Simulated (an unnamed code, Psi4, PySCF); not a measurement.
# PBE and CCSD(T) for CH3Cl2Pb

CH3Cl2Pb has 7 atoms, and is taken here as neutral and with spin multiplicity 2.

Neighbour distances: Pb–Cl 2.61 Å, Pb–C 2.40 Å, C–H 1.08 to 1.09 Å. Single points, run with Psi4 1.11. Settings: def2-SVP (91 functions); unrestricted; core potential.

| Method | Energy (hartree) | Correlation energy (hartree) | Dipole (D) | Wall time | Hardware | Notes |
| --- | --- | --- | --- | --- | --- | --- |
| SVWN5 | −1149.28987 | – | 4.08 | 34 s | 1 thread, AMD EPYC 7R43 (Zen 3) | also forces |
| M06-L | −1153.03699 | – | 5.16 | 81 s | 1 thread, AMD EPYC 7R43 (Zen 3) |  |
| HF | −1150.16596 | – | 6.50 | 3.6 s | 1 thread, Intel Xeon 6975P-C (Granite Rapids) |  |
| HSE06 | −1152.58705 | – | 4.99 | 40 s | 1 thread, Intel Xeon 6975P-C (Granite Rapids) | also forces |
| ωB97X | −1152.91845 | – | 5.58 | 24 s | 1 thread, Intel Xeon 6975P-C (Granite Rapids) |  |
| ωB97X-V | −1152.71218 | – | 5.49 | 93 s | 1 thread, Intel Xeon 6975P-C (Granite Rapids) |  |
| B2PLYP | −1152.22888 | – | – | 20 s | 1 thread, Intel Xeon 6975P-C (Granite Rapids) | 15 frozen orbitals; density fitting for correlation |
| MP3 | −1150.69474 | −0.52878 | – | 11 s | 1 thread, Intel Xeon 6975P-C (Granite Rapids) | 15 frozen orbitals |
| CCSD | −1150.70521 | −0.53925 | – | 1.7 min | 1 thread, AMD EPYC 7R13 (Zen 3) | 15 frozen orbitals |

No ratio to SVWN5 is drawn for the higher levels, since the runs differ in hardware or settings.

The geometry is the same as above. Single points, run with the unnamed code. Settings: def2-SVP (91 functions); unrestricted; core potential. Each run used 1 thread of an Intel Xeon 6975P-C (Granite Rapids).

| Method | Energy (hartree) | Correlation energy (hartree) | Notes |
| --- | --- | --- | --- |
| PBE | −1152.50034 | – |  |
| r²SCAN | −1152.91478 | – |  |
| HF | −1150.16596 | – |  |
| B3LYP | −1153.00065 | – |  |
| MP2 | −1150.65161 | −0.48565 | 15 frozen orbitals |
| CCSD(T) | −1150.72087 | −0.55490 | 15 frozen orbitals |

No ratio to PBE is drawn for the higher levels, because of different settings or searches for a lower state. MP2 gives 88 % of the correlation energy of CCSD(T).

The geometry is the same as above. Single points, computed with PySCF 2.14.0. Settings: def2-SVP (91 functions); unrestricted; core potential. Hardware for each run: 1 thread of an Intel Xeon Platinum 8488C (Sapphire Rapids).

| Method | Energy (hartree) | Correlation energy (hartree) | Dipole (D) | Notes |
| --- | --- | --- | --- | --- |
| PBE | −1152.50034 | – | 4.29 |  |
| r²SCAN | −1152.91475 | – | 4.90 |  |
| PBE0 | −1152.54677 | – | 5.04 |  |
| CCSD(T) | −1150.72087 | −0.55490 | – | 15 frozen orbitals |

The CCSD(T) (unnamed code) run was launched with `dft run job.yaml --threads 1 --pin off --max-ram 2610MiB --events-out events.jsonl --progress --plain --runs-dir runs`.

Each time is the wall time of a single run on a shared host, where other jobs can slow it. The results hold for the settings shown, and need not be converged.
